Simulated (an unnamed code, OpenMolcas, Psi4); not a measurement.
# Timings for GaHOCl: PBE, CCSDT(Q) and more

GaHOCl has 4 atoms, and is taken here as neutral and with spin multiplicity 2. A run at the CCSDT(Q)/cc-pVDZ level (64 basis functions) finished in 3.6 min in the unnamed code, on 1 thread of an Intel Xeon Platinum 8581C (Emerald Rapids).

Neighbour distances: Ga–Cl 2.49 Å, Ga–O 2.04 Å, Ga–H 1.65 Å. Single points, computed with the unnamed code. Settings: cc-pVDZ (64 functions). Hardware for each run: 1 thread of an Intel Xeon Platinum 8581C (Emerald Rapids).

| Method | Energy (hartree) | Correlation energy (hartree) | Dipole (D) | Wall time | Notes |
| --- | --- | --- | --- | --- | --- |
| BLYP | −2460.79617 | – | – | 13 s | unrestricted |
| PBE | −2460.17653 | – | – | 15 s | unrestricted |
| r²SCAN | −2460.64815 | – | 5.05 | 33 s | unrestricted; also forces |
| HF | −2458.06102 | – | – | 11 s | unrestricted |
| B3LYP | −2460.78920 | – | – | 10 s | unrestricted |
| CAM-B3LYP | −2460.82072 | – | – | 4.9 s | unrestricted |
| ωB97M-V | −2460.56719 | – | 6.01 | 16 s | unrestricted; also forces |
| B2PLYP | −2460.09480 | – | – | 7.5 s | 20 frozen orbitals; unrestricted |
| MP2 | −2474.69734 | −0.30853 | – | 18 s | 20 frozen orbitals; unrestricted; scalar-relativistic |
| RPA@PBE | −2458.61168 | −0.65226 | – | 19 s | 20 frozen orbitals; unrestricted |
| CCSD(T) | −2458.44697 | −0.41054 | – | 54 s | 20 frozen orbitals; restricted open-shell; also forces |
| CCSDT(Q) | −2458.45173 | −0.40967 | – | 3.6 min | 20 frozen orbitals; unrestricted |

No ratio to PBE is drawn for the higher levels, because of different settings or searches for a lower state. Some correlated runs don't start from the lowest Hartree–Fock determinant. ⟨S²⟩ of the unrestricted determinant reaches 1.80, against 0.75 for a pure spin state. The T1 diagnostic reaches 0.051, so coupled cluster is less dependable here than usual.

Another geometry was used too. Neighbour distances: Ga–Cl 2.13 Å, Ga–O 1.80 Å, Ga–H 1.54 Å. Single points, run with Psi4 1.11. Settings: def2-SVPD (96 functions); unrestricted.

| Method | Energy (hartree) | Correlation energy (hartree) | Dipole (D) | Notes |
| --- | --- | --- | --- | --- |
| PBE | −2459.87084 | – | 2.07 |  |
| r²SCAN | −2460.36192 | – | 2.09 | also forces |
| HF | −2457.78224 | – | 2.31 |  |
| B3LYP | −2460.49603 | – | 2.13 |  |
| DSD-PBEP86 | −2459.15341 | – | – | 15 frozen orbitals; density fitting for correlation |
| MP2 | −2458.28573 | −0.50350 | – | 15 frozen orbitals |
| MP3 | −2458.29077 | −0.50853 | – | 15 frozen orbitals |
| CCSD | −2458.30439 | −0.52216 | – | 15 frozen orbitals |

MP2 gives 96 % of the correlation energy of CCSD.

The geometry is the same as just above. Single points, run with the unnamed code. Settings: unrestricted.

| Method | Basis | Energy (hartree) | Correlation energy (hartree) | Wall time | Hardware | Notes |
| --- | --- | --- | --- | --- | --- | --- |
| PBE | def2-SVPD (96 functions) | −2459.87084 | – | 16 s | 1 thread, Arm Neoverse V2 |  |
| CCSD(T) | def2-TZVPP (135 functions) | −2458.91579 | −0.64273 | 2.1 s | 1 × NVIDIA H100 + 2 threads, AMD EPYC 7R13 (Zen 3) | 15 frozen orbitals |

No ratio is drawn from the two times, since the runs differ in hardware and settings.

The geometry is the same as just above. Single points, run with OpenMolcas 26.06. Settings: def2-SVPD (96 functions); unrestricted. Hardware for each run: 1 thread of an Arm Neoverse V1.

| Method | Energy (hartree) | Dipole (D) | Notes |
| --- | --- | --- | --- |
| PBE | −2459.87084 | 2.07 | also forces |
| r²SCAN | −2460.36199 | 2.09 |  |
| HF | −2457.78224 | 2.31 | also forces |
| B3LYP | −2460.49604 | 2.13 | also forces |

The CCSDT(Q)/cc-pVDZ run was launched with `dft run in.yaml --threads 1 --pin off --events-out ev --progress --plain --max-ram 2393MiB`.

Each time is the wall time of a single run on a shared host, where other jobs can slow it. Other jobs may have used the GPU too. The times of the unnamed code are those of a development build of December 2026. Unless noted, its times include a search for a lower state from other starts. Results belong to these settings; their convergence is not shown here.
